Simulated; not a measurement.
BGeP: results and run times by method

BGeP has 3 atoms, and is taken here as neutral and with spin multiplicity 3, which need not be its ground state. A run at the CCSDT(Q)/cc-pVDZ level (59 basis functions) took 5.3 min, on 1 thread of an AMD EPYC. Every run below took under ten minutes.

Neighbour distances: Ge–P 2.13 Å, B–P 1.90 Å. Single points, run with an electronic-structure code. Settings: cc-pVDZ (59 functions). Each run used 1 thread of an AMD EPYC.

Method    Energy (hartree)  Correlation energy (hartree)  Wall time  Notes
PBE       −2442.51973       –                             19 s       unrestricted
revPBE    −2442.80461       –                             22 s       unrestricted
r²SCAN    −2442.97389       –                             24 s       unrestricted
HF        −2440.62961       –                             33 s       unrestricted
B3LYP     −2443.08630       –                             13 s       unrestricted
PBE0      −2442.59620       –                             11 s       unrestricted
ωB97M-V   −2442.87220       –                             38 s       unrestricted
B2PLYP    −2442.44572       –                             22 s       20 frozen orbitals; unrestricted
RPA@PBE   −2441.01398       −0.43300                      29 s       20 frozen orbitals; unrestricted
CCSDT(Q)  −2440.90517       −0.29113                      5.3 min    20 frozen orbitals; restricted open-shell

No ratio to PBE is drawn for the higher levels, because of different settings or searches for a lower state. ⟨S²⟩ of the unrestricted determinant reaches 2.37, against 2.00 for a pure spin state. The T1 diagnostic reaches 0.072, so coupled cluster is less dependable here than usual. A busy host probably lengthened the run of HF.

The CCSDT(Q) run was launched with:
    dft run in.yaml --threads 1 --pin off --events-out ev --progress --plain --max-ram 2393MiB

Times are wall-clock times, each measured once on a host shared with other jobs, which makes it rough. The program was a development build of December 2026, and later builds may differ in speed. Unless noted, its times include a search for a lower state from other starts. The results hold for the settings shown, and need not be converged.
